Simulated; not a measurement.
# Timings for InSi46C48: PBEsol and HSE06

The system is a supercell of composition InSi46C48 with a charge of +1 per cell. A run at the HSE06 level (95 atoms, 1×1×1 shifted k mesh) finished in 15 s, on one NVIDIA GB200 GPU and 8 threads of an Arm Neoverse V2. Every run below took under five minutes.

Cell: 95 atoms, edges of 9.234, 10.663 and 10.076 Å, angles of 90°, 10.44 Å³ per atom. Single point with forces, populations and analysis of states, run with an electronic-structure code. Settings: plane waves to 420 eV with PAW; a 1×1×1 shifted k mesh; no spin polarisation; symmetry off. HSE06 took 15 s on one NVIDIA GB200 GPU and 8 threads of an Arm Neoverse V2. Result: largest force 0.208 eV/Å.

At one k point in this cell, the results of HSE06 may be off.

Starting cell: 95 atoms, edges of 9.234, 10.663 and 10.076 Å, angles of 90°, 10.44 Å³ per atom. Its atoms' positions may differ from those above. Relaxation of the atoms, run with an electronic-structure code. Further output: populations. Settings: plane waves to 420 eV with PAW; a 1×1×1 shifted k mesh; no spin polarisation; symmetry off. PBEsol took 72 s on one NVIDIA H100 GPU and 2 threads of an AMD EPYC 7R13 (Zen 3). Result: gap 1.52 eV.

The HSE06 run was launched with `dft run in.yaml --threads 8 --pin off --max-ram 118750MiB --runs-dir r --events-out ev --progress --plain --backend cuda --devices 0, --max-vram 170GiB`.

Each time is the wall time of a single run on a shared host, where other jobs can slow it. Other jobs may have used the GPU too. The program was a development build of December 2026, and later builds may differ in speed. Gaps lie between the cell's highest filled and lowest empty level on the k mesh. Results belong to these settings; their convergence is not shown here.
